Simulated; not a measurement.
# CH7Si2Zn: results and run times by method

CH7Si2Zn has 11 atoms, and is taken here with a charge of +1 and with spin multiplicity 1. A run at the CCSD(T)/def2-SVP level (116 basis functions) finished in 13 s, on 2 threads of an Intel Xeon 6975P-C (Granite Rapids). Every run below took under a minute.

Neighbour distances: Zn–Si 2.50 Å, Si–C 1.84 to 1.93 Å, Si–H 1.48 to 1.49 Å, C–H 1.10 Å. Single points, run with an electronic-structure code. Hardware for each run: 2 threads of an Intel Xeon 6975P-C (Granite Rapids).

| Method | Basis | Energy (hartree) | Correlation energy (hartree) | HOMO–LUMO gap (eV) | Wall time | Notes |
| --- | --- | --- | --- | --- | --- | --- |
| PBE0 | def2-TZVPD (237 functions) | −2399.91390 | – | 4.72 | 9.0 s | also forces |
| MP2 | def2-TZVPP (277 functions) | −2398.64116 | −1.23733 | – | 8.1 s | 16 frozen orbitals |
| CCSD(T) | def2-SVP (116 functions) | −2397.65922 | −0.74867 | – | 13 s | 16 frozen orbitals |

No ratio to PBE0/def2-TZVPD is drawn for MP2/def2-TZVPP or CCSD(T)/def2-SVP, since the runs differ in settings.

Another geometry was used too. Neighbour distances: Zn–Si 2.50 Å, Si–C 1.87 to 1.96 Å, Si–H 1.46 to 1.47 Å, C–H 1.09 Å. Single point, run with an electronic-structure code. Settings: def2-SVP (116 functions); no search from other starts. r²SCAN-D4 took 1.7 s on 2 threads of an Intel Xeon 6975P-C (Granite Rapids). Result: energy −2399.85355 hartree, HOMO–LUMO gap 3.31 eV.

The CCSD(T)/def2-SVP run was launched with `dft run input.yaml --threads 2 --pin off --max-ram 4350MiB --events-out events.jsonl --progress --plain --runs-dir runs`.

Times are wall-clock times, each measured once on a host shared with other jobs, which makes it rough. The program was a development build of December 2026, and later builds may differ in speed. Unless noted, its times include a search for a lower state from other starts. The results hold for the settings shown, and need not be converged.
